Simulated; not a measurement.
# C5H12S at 8 levels of theory: results, times and hardware

C5H12S has 18 atoms, and is taken here with a charge of +1 and with spin multiplicity 2. A run at the CCSD(T)/def2-TZVPP level (365 basis functions) finished in 1.8 min, on one NVIDIA H100 GPU and 2 threads of an AMD EPYC 7R13 (Zen 3). Every run below took under five minutes.

Neighbour distances: C–S 1.80 to 1.81 Å, C–C 1.52 Å, C–H 1.09 Å. Single points, computed with an electronic-structure code. Settings: unrestricted. Hardware for each run: one NVIDIA H100 GPU and 2 threads of an AMD EPYC 7R13 (Zen 3).

| Method | Basis | Energy (hartree) | Correlation energy (hartree) | Wall time | Notes |
| --- | --- | --- | --- | --- | --- |
| PBE-D4 | def2-TZVPP (365 functions) | −595.29409 | – | 11 s |  |
| r²SCAN-D4 | def2-TZVPP (365 functions) | −595.58788 | – | 12 s |  |
| B3LYP-D4 | def2-TZVPP (365 functions) | −595.78428 | – | 7.5 s |  |
| PBE0-D4 | def2-TZVPP (365 functions) | −595.36201 | – | 12 s |  |
| ωB97M-V | def2-TZVPP (365 functions) | −595.58672 | – | 11 s |  |
| B2PLYP | def2-TZVPP (365 functions) | −595.41094 | – | 13 s | 10 frozen orbitals |
| MP2 | def2-QZVPP (715 functions) | −594.78517 | −1.08800 | 13 s | 10 frozen orbitals |
| CCSD(T) | def2-TZVPP (365 functions) | −594.81893 | −1.14252 | 1.8 min | 10 frozen orbitals |

No ratio to PBE-D4/def2-TZVPP is drawn for the higher levels, because of different settings or searches for a lower state.

The CCSD(T)/def2-TZVPP run was launched with `dft run in.yaml --threads 2 --pin off --events-out ev --progress --plain --max-ram 32768MiB --backend cuda --devices 0, --max-vram 18GiB`.

Times are wall-clock times, each measured once on a shared host, where other jobs can slow it. Other jobs may have used the GPU too. The program was a development build of December 2026, and later builds may differ in speed. Unless noted, its times include a search for a lower state from other starts. The results hold for the settings shown, and need not be converged.
